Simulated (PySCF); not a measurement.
# C2H5BS2: results and run times by method

C2H5BS2 (SMILES B1SCCS1) has 10 atoms, and is taken here as neutral and with spin multiplicity 1. An NMR calculation at the B3LYP/pcSseg-2 level (264 basis functions) needed 30 s in PySCF, on 1 thread of an Arm Neoverse V1.

Neighbour distances include: C–S 1.83 Å, B–S 1.79 Å, C–C 1.51 Å, C–H 1.10 Å. NMR calculations, computed with PySCF 2.14.0 (with in-house routines). Settings: pcSseg-2 (264 functions); density fitting. Each one ran with 1 thread of an Arm Neoverse V1.
- BP86: 48 s; mean C shielding 132.8 ppm, mean H shielding 27.32 ppm, HOMO–LUMO gap 4.17 eV
- PBE: 49 s; mean C shielding 133.1 ppm, mean H shielding 27.24 ppm, HOMO–LUMO gap 4.15 eV
- B3LYP: 30 s; mean C shielding 134.4 ppm, mean H shielding 27.58 ppm, HOMO–LUMO gap 5.75 eV
- CAM-B3LYP: 36 s; mean C shielding 140.3 ppm, mean H shielding 27.59 ppm, HOMO–LUMO gap 8.48 eV
- PBE0: 26 s; mean C shielding 140.6 ppm, mean H shielding 27.40 ppm, HOMO–LUMO gap 6.14 eV

On like hardware and at like settings, PBE0 took about 0.54 times as long as PBE. A ratio under one can come from fewer iterations or a quieter host.

Times are wall-clock times, each measured once on a host shared with other jobs, which makes it rough. The results hold for the settings shown, and need not be converged.
